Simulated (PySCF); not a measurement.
# Timings for C7H8O2: PBE0 and HSE06

C7H8O2 (SMILES C=CC=CC=COC=O) has 17 atoms, and is taken here as neutral and with spin multiplicity 1. An NMR calculation at the HSE06/pcSseg-1 level (193 basis functions) took 52 s in PySCF, on 1 thread of an Intel Xeon Platinum 8488C (Sapphire Rapids). Every run below took under a minute.

Neighbour distances: C–O 1.20 to 1.38 Å, C–C 1.33 to 1.44 Å, C–H 1.08 to 1.10 Å. NMR calculations, computed with PySCF 2.14.0 (with in-house routines). Settings: pcSseg-1 (193 functions); density fitting. Each one ran with 1 thread of an Intel Xeon Platinum 8488C (Sapphire Rapids).

| Method | Mean C shielding (ppm) | Mean H shielding (ppm) | HOMO–LUMO gap (eV) | Wall time | Notes |
| --- | --- | --- | --- | --- | --- |
| HSE06 | 45.8 | 25.07 | 3.87 | 52 s |  |
| PBE0 | 46.7 | 25.05 | 4.60 | 37 s | also field gradients and a triplet excitation |

No cost ratio is given, since the runs differ in settings.

Times are wall-clock times, each measured once on a shared host, where other jobs can slow it. Results belong to these settings; their convergence is not shown here.
